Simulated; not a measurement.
# C2H3AgO: results and run times by method

C2H3AgO has 7 atoms, and is taken here as neutral and with spin multiplicity 1. A run at the CCSD(T)/def2-TZVPP level (191 basis functions) needed 1.9 min, on 4 threads of an Intel Xeon at 2.5 GHz, building on an earlier run. Every run below took under five minutes.

Neighbour distances: Ag–C 2.02 to 2.08 Å, C–O 1.14 Å, C–H 1.11 Å. Single points, run with an electronic-structure code. Settings: no search from other starts; core potential; started from an earlier run. Hardware for each run: 4 threads of an Intel Xeon at 2.5 GHz.

| Method | Basis | Energy (hartree) | Correlation energy (hartree) | HOMO–LUMO gap (eV) | Dipole (D) | Wall time | Notes |
| --- | --- | --- | --- | --- | --- | --- | --- |
| PBE-D4 | def2-TZVP (151 functions) | −300.12230 | – | 2.25 | 2.68 | 2.5 s | also forces |
| revPBE-D4 | def2-TZVP (151 functions) | −300.31498 | – | 2.25 | – | 1.9 s |  |
| r²SCAN-D4 | def2-TZVP (151 functions) | −300.25031 | – | 2.53 | – | 3.2 s |  |
| HF | def2-TZVP (151 functions) | −298.48769 | – | 9.55 | – | 1.5 s |  |
| CAM-B3LYP-D4 | def2-TZVP (151 functions) | −300.18043 | – | 6.51 | – | 3.2 s |  |
| PBE0-D4 | def2-TZVP (151 functions) | −300.09600 | – | 4.11 | – | 2.3 s |  |
| r²SCANh-D4 | def2-TZVP (151 functions) | −300.22065 | – | 3.24 | – | 4.0 s |  |
| B2PLYP | def2-TZVP (151 functions) | −300.02024 | – | – | – | 4.5 s | 3 frozen orbitals |
| MP2 | def2-TZVP (151 functions) | −299.55602 | −1.06832 | – | – | 3.8 s | 3 frozen orbitals |
| RPA@PBE | def2-TZVP (151 functions) | −299.95953 | −1.53181 | – | – | 5.0 s | 3 frozen orbitals |
| CCSD(T) | def2-TZVPP (191 functions) | −299.77659 | −1.28657 | – | – | 1.9 min | 3 frozen orbitals |

No ratio to PBE-D4/def2-TZVP is drawn for the higher levels, since the runs differ in settings.

The CCSD(T)/def2-TZVPP run was launched with `dft run in.yaml --threads 4 --pin off --events-out ev --progress --plain --max-ram 3916MiB`.

Times are wall-clock times, each measured once on a host shared with other jobs, which makes it rough. The program was a development build of December 2026, and later builds may differ in speed. Results belong to these settings; their convergence is not shown here.
